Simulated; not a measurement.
# Timings for Sn12GeH20: PBE, RPA@PBE and more

Sn12GeH20 has 33 atoms, and is taken here as neutral and with spin multiplicity 1. A run at the RPA@PBE/def2-SVP level (444 basis functions) took 20 s, on one NVIDIA H100 GPU and 2 threads of an AMD EPYC 7R13 (Zen 3), building on an earlier run. Every run below took under a minute.

Neighbour distances: Sn–Sn 2.81 to 2.82 Å, Sn–Ge 2.64 Å, Sn–H 1.74 Å, Ge–H 1.57 Å. Single points, run with an electronic-structure code. Hardware for each run: one NVIDIA H100 GPU and 2 threads of an AMD EPYC 7R13 (Zen 3).

| Method | Basis | Energy (hartree) | Correlation energy (hartree) | HOMO–LUMO gap (eV) | Dipole (D) | Wall time | Notes |
| --- | --- | --- | --- | --- | --- | --- | --- |
| BLYP-D4 | def2-TZVP (768 functions) | −4660.32873 | – | 3.27 | – | 12 s | no search from other starts; density fitting; core potential; started from an earlier run |
| PBE-D4 | def2-TZVP (768 functions) | −4660.55820 | – | 3.43 | – | 9.0 s | no search from other starts; density fitting; core potential; started from an earlier run |
| r²SCAN-D4 | def2-TZVP (768 functions) | −4661.86112 | – | 3.85 | 0.20 | 14 s | no search from other starts; density fitting; core potential; started from an earlier run; also forces |
| HF | STO-3G (362 functions) | −73623.77834 | – | 13.89 | – | 12 s | no search from other starts |
| r²SCAN0-D4 | def2-TZVP (768 functions) | −4661.52294 | – | 5.28 | – | 11 s | no search from other starts; density fitting; core potential; started from an earlier run |
| r²SCANh-D4 | def2-TZVP (768 functions) | −4661.72390 | – | 4.42 | – | 11 s | no search from other starts; density fitting; core potential; started from an earlier run |
| ωB97M-V | def2-SVP (444 functions) | −4659.76945 | – | – | 0.22 | 14 s | density fitting; core potential; also forces |
| MP2 | def2-SVP (444 functions) | −4648.65330 | −1.58064 | – | – | 18 s | 57 frozen orbitals; no search from other starts; core potential; started from an earlier run |
| RPA@PBE | def2-SVP (444 functions) | −4649.62951 | −2.79328 | – | – | 20 s | 57 frozen orbitals; no search from other starts; core potential; started from an earlier run |

No ratio to PBE-D4/def2-TZVP is drawn for the higher levels, because of different settings or a start from an earlier run.

The RPA@PBE/def2-SVP run was launched with `dft run in.yaml --threads 2 --pin off --events-out ev --progress --plain --max-ram 32768MiB --backend cuda --devices 0, --max-vram 18GiB`.

Times are wall-clock times, each measured once on a shared host, where other jobs can slow it. Other jobs may have used the GPU too. The program was a development build of December 2026, and later builds may differ in speed. Unless noted, its times include a search for a lower state from other starts. The results hold for the settings shown, and need not be converged.
